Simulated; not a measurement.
# The cost of calculations on C3H6ClNSn

C3H6ClNSn (SMILES [CH3][Sn]([CH3])([Cl])[C]#N) has 12 atoms, and is taken here as neutral and with spin multiplicity 1. A run at the CCSD(T)/def2-TZVPP level (300 basis functions) finished in 15 s, on one NVIDIA H100 GPU and 2 threads of an AMD EPYC 7R13 (Zen 3).

Neighbour distances: Sn–Cl 2.33 Å, Sn–C 2.12 Å, C–N 1.15 Å, C–H 1.09 Å. Single points, run with an electronic-structure code. Settings: core potential. Each run used one NVIDIA H100 GPU and 2 threads of an AMD EPYC 7R13 (Zen 3).

| Method | Basis | Energy (hartree) | Correlation energy (hartree) | HOMO–LUMO gap (eV) | Dipole (D) | Wall time | Notes |
| --- | --- | --- | --- | --- | --- | --- | --- |
| LDA | def2-TZVPP (300 functions) | −843.91652 | – | 5.43 | – | 2.7 s |  |
| BLYP-D4 | def2-TZVPP (300 functions) | −847.19985 | – | 5.52 | – | 2.2 s |  |
| B97M-V | def2-TZVPP (300 functions) | −847.18435 | – | 6.26 | – | 5.5 s |  |
| r²SCAN-D4 | def2-TZVPP (300 functions) | −847.25631 | – | 6.13 | 5.13 | 5.0 s | also forces |
| HSE06-D4 | def2-TZVPP (300 functions) | −846.93814 | – | 7.02 | – | 8.0 s |  |
| LC-ωPBE | def2-TZVPP (300 functions) | −847.09685 | – | 12.71 | – | 6.5 s |  |
| PBE0-D4 | def2-TZVPP (300 functions) | −846.95786 | – | 7.79 | – | 4.2 s |  |
| B2PLYP | def2-TZVPP (300 functions) | −846.82378 | – | – | – | 8.5 s | 13 frozen orbitals |
| MP2 | def2-QZVPP (560 functions) | −846.03436 | −1.47865 | – | – | 8.0 s | 13 frozen orbitals |
| RPA@PBE | def2-TZVPP (300 functions) | −846.33894 | −1.87428 | – | – | 3.5 s | 13 frozen orbitals |
| CCSD(T) | def2-TZVPP (300 functions) | −845.82175 | −1.28824 | – | – | 15 s | 13 frozen orbitals |

No ratio to LDA/def2-TZVPP is drawn for the higher levels, because of different settings or a GPU on a shared host.

The CCSD(T)/def2-TZVPP run was launched with `dft run in.yaml --threads 2 --pin off --events-out ev --progress --plain --max-ram 32768MiB --backend cuda --devices 0, --max-vram 18GiB`.

Times are wall-clock times, each measured once on a host shared with other jobs, which makes it rough. Other jobs may have used the GPU too. The times of the program are those of a development build of December 2026. Unless noted, its times include a search for a lower state from other starts. Results belong to these settings; their convergence is not shown here.
